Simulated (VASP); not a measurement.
# How long does r²SCAN take for Al26N27?

The system is a supercell of composition Al26N27 with a charge of −1 per cell. A run at the r²SCAN level (53 atoms, 3×3×3 k mesh) finished in 6.6 min in VASP, on one NVIDIA H100 GPU and 4 MPI ranks on an AMD EPYC 7R13 (Zen 3).

Cell: 53 atoms, edges of 8.354 Å, angles of 60°, 7.78 Å³ per atom. Single points with forces, stress and populations, computed with VASP 6.6.1. Settings: a 3×3×3 k mesh; spin-polarised.

| Method | Basis | Gap (eV) | Largest force (eV/Å) | Net moment (μB) | Wall time | Hardware | Notes |
| --- | --- | --- | --- | --- | --- | --- | --- |
| PBE | PAW (Al, N), 520 eV | none | 0.015 | 0.73 | 29 min | 1 MPI rank, virtual AMD Turin |  |
| r²SCAN | PAW (Al, N), 580 eV | none | 0.152 | 0.88 | 6.6 min | 1 × NVIDIA H100 + 4 MPI ranks, AMD EPYC 7R13 (Zen 3) | also field gradients |

No cost ratio is given, since the runs differ in hardware and settings. The time of r²SCAN includes a first step with PBE, which took 2.5 min. A busy host probably lengthened the runs of PBE and r²SCAN.

Each step of the r²SCAN run was launched with `mpirun -np 4 vasp_std > vasp.out`.

Times are wall-clock times, each measured once on a host shared with other jobs, which makes it rough. Other jobs may have used the GPU too. Results belong to these settings; their convergence is not shown here.
